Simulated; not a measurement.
What PBE and CCSD(T) cost for BN2H4Cl

BN2H4Cl has 8 atoms, and is taken here with a charge of +1 and with spin multiplicity 2. A run at the CCSD(T)/def2-TZVPP level (191 basis functions) finished in 2.1 min, on 4 threads of an Arm Neoverse V2. Every run below took under five minutes.

Neighbour distances: B–Cl 1.79 Å, B–N 1.40 Å, N–H 1.00 Å. Single points, computed with an electronic-structure code. Settings: unrestricted. Each one ran with 4 threads of an Arm Neoverse V2.

Method     Basis                       Energy (hartree)  Correlation energy (hartree)  Wall time  Notes
PBE-D4     def2-TZVPP (191 functions)  −596.46782        –                             9.0 s
r²SCAN-D4  def2-TZVPP (191 functions)  −596.71902        –                             8.5 s
B3LYP-D4   def2-TZVPP (191 functions)  −596.85028        –                             6.5 s
PBE0-D4    def2-TZVPP (191 functions)  −596.51089        –                             3.6 s
ωB97M-V    def2-TZVPP (191 functions)  −596.73664        –                             15 s
B2PLYP     def2-TZVPP (191 functions)  −596.57630        –                             8.5 s      8 frozen orbitals
MP2        def2-QZVPP (361 functions)  −596.03996        −0.72058                      67 s       8 frozen orbitals
CCSD(T)    def2-TZVPP (191 functions)  −596.04392        −0.74345                      2.1 min    8 frozen orbitals

No ratio to PBE-D4/def2-TZVPP is drawn for the higher levels, because of different settings or searches for a lower state.

The CCSD(T)/def2-TZVPP run was launched with:
    dft run in.yaml --threads 4 --pin off --events-out ev --progress --plain --max-ram 10444MiB

Each time is the wall time of a single run on a host shared with other jobs, which makes it rough. The program was a development build of December 2026, and later builds may differ in speed. Unless noted, its times include a search for a lower state from other starts. Results belong to these settings; their convergence is not shown here.
